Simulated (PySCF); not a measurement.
# The cost of calculations on C4H11ClSi2

C4H11ClSi2 has 18 atoms, and is taken here as neutral and with spin multiplicity 1. An NMR calculation at the PBE0/pcSseg-1 level (195 basis functions) finished in 26 s in PySCF, on 1 thread of an Intel Xeon Platinum 8559C (Emerald Rapids).

Neighbour distances include: Si–Si 2.64 Å, C–Cl 1.80 Å, Si–C 1.88 to 1.91 Å, Si–H 1.49 to 1.50 Å. NMR calculations, run with PySCF 2.14.0 (with in-house routines). Settings: pcSseg-1 (195 functions); density fitting.

| Method | Mean C shielding (ppm) | Mean H shielding (ppm) | HOMO–LUMO gap (eV) | Wall time | Hardware | Notes |
| --- | --- | --- | --- | --- | --- | --- |
| KT3 | 174.6 | 29.69 | 5.72 | 42 s | 1 thread, Arm Neoverse V1 |  |
| PBE0 | 177.9 | 29.56 | 7.98 | 26 s | 1 thread, Intel Xeon Platinum 8559C (Emerald Rapids) | continuum solvent, methanol |

No cost ratio is given, since the runs differ in hardware and settings.

Each time is the wall time of a single run on a shared host, where other jobs can slow it. The results hold for the settings shown, and need not be converged.
